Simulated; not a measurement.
# What HF and PBE0 cost for GeH3OCl3

GeH3OCl3 has 8 atoms, and is taken here as neutral and with spin multiplicity 1. A geometry optimisation at the PBE0/def2-SVP level (115 basis functions) took 31 s, on 4 threads of an Arm Neoverse V2. Every run below took under a minute.

Neighbour distances at the start include: Ge–Cl 2.14 to 2.15 Å, Ge–O 1.77 Å, Ge–H 1.52 Å, Cl–H 1.33 Å. No bond of normal length joins GeH2OCl2 and HCl, which come within 2.21 Å. Geometry optimisation, run with an electronic-structure code. Settings: def2-SVP (115 functions). PBE0 took 31 s on 4 threads of an Arm Neoverse V2. Result: energy −3533.19995 hartree, dipole 1.90 D.

Neighbour distances at the start include: Ge–Cl 2.14 to 2.15 Å, Ge–O 1.76 Å, Ge–H 1.50 Å, Cl–H 1.32 Å. No bond of normal length joins GeH2OCl2 and HCl, which come within 2.21 Å. Geometry optimisation, run with an electronic-structure code. Settings: def2-SVP (115 functions). HF took 44 s on 2 threads of an Arm Neoverse V2. Result: energy −3529.84153 hartree, dipole 1.58 D.

The PBE0 run was launched with `dft run input.yaml --threads 4 --pin off --max-ram 5120MiB --backend cpu --events-out ev --progress --plain --runs-dir out`.

Each time is the wall time of a single run on a host shared with other jobs, which makes it rough. The program was a development build of December 2026, and later builds may differ in speed. Unless noted, its times include a search for a lower state from other starts. The results hold for the settings shown, and need not be converged.
